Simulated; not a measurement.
# What HF and r²SCAN cost for C8H6BF3Se

C8H6BF3Se (SMILES CC1=CC=CB(C#CC(F)(F)F)[Se]1) has 19 atoms, and is taken here as neutral and with spin multiplicity 1. A run at the r²SCAN-D4/def2-SVP level (230 basis functions) finished in 3.3 s, on 8 threads of an Arm Neoverse V1. Every run below took under ten seconds.

Neighbour distances include: C–Se 1.88 Å, B–Se 1.91 Å, C–F 1.35 Å, C–C 1.21 to 1.50 Å. Single points, computed with an electronic-structure code. Hardware for each run: 8 threads of an Arm Neoverse V1.
- r²SCAN-D4 (def2-SVP, 230 functions; no search from other starts): 3.3 s; energy −3033.28611 hartree
- HF (STO-3G, 84 functions): 0.50 s; energy −2994.75056 hartree

No ratio is drawn from the two times, since the runs differ in settings.

The r²SCAN-D4/def2-SVP run was launched with `dft run input.yaml --threads 8 --pin off --max-ram 13920MiB --events-out events.jsonl --progress --plain --runs-dir runs`.

Each time is the wall time of a single run on a shared host, where other jobs can slow it. The program was a development build of December 2026, and later builds may differ in speed. Unless noted, its times include a search for a lower state from other starts. Results belong to these settings; their convergence is not shown here.
